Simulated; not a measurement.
What PBE and HSE06 cost for YIn3N4

The system is a crystal of composition YIn3N4. A run at the HSE06 level (8 atoms, 4×4×4 k mesh) took 54 s, on one NVIDIA H100 GPU and 2 threads of an AMD EPYC 7R13 (Zen 3).

Cell: 8 atoms, space group Cm, edges of 6.775, 6.775 and 6.253 Å, angles of 117.5°, 117.5° and 31°, 16.22 Å³ per atom. Single points with forces, stress and bands on a path, computed with an electronic-structure code. Settings: no spin polarisation.

Method  Basis        k mesh  Gap (eV)  Pressure (GPa)  Largest force (eV/Å)  Wall time  Hardware                                            Notes
PBE     PAW, 420 eV  8×8×6   0.38      3.0             0.167                 31 s       2 threads, AMD EPYC 7R13 (Zen 3)                    also fields on a grid
r²SCAN  PAW, 500 eV  8×8×6   0.67      0.0             0.002                 51 s       2 threads, AMD EPYC 7R13 (Zen 3)
HSE06   PAW, 420 eV  4×4×4   1.31      −1.1            0.022                 54 s       1 × NVIDIA H100 + 2 threads, AMD EPYC 7R13 (Zen 3)  also fields on a grid
PBE0    PAW, 420 eV  4×4×4   1.95      −1.2            0.021                 52 s       1 × NVIDIA H100 + 2 threads, AMD EPYC 7R13 (Zen 3)

No ratio to PBE is drawn for r²SCAN, HSE06 or PBE0, since the runs differ in hardware or settings.

Starting cell: 8 atoms, space group Cm, edges of 6.844, 6.844 and 6.296 Å, angles of 117.4°, 117.4° and 30.9°, 16.64 Å³ per atom. Relaxation of cell and atoms, computed with an electronic-structure code. Further output: fields on a grid. Settings: plane waves to 500 eV with PAW; a 6×6×4 k mesh; no spin polarisation. r²SCAN took 1.8 min on 2 threads of an AMD EPYC 7R13 (Zen 3). Result: relaxed volume 16.22 Å³/atom, gap 0.67 eV.

The r²SCAN (relaxation) run was launched with:
    dft run input.yaml --threads 2 --pin off --max-ram 20275MiB --backend cpu --events-out ev --progress --plain --runs-dir out

Times are wall-clock times, each measured once on a host shared with other jobs, which makes it rough. Other jobs may have used the GPU too. The times of the program are those of a development build of December 2026. Gaps are read on the k mesh, which can miss the band edges. The results hold for the settings shown, and need not be converged.
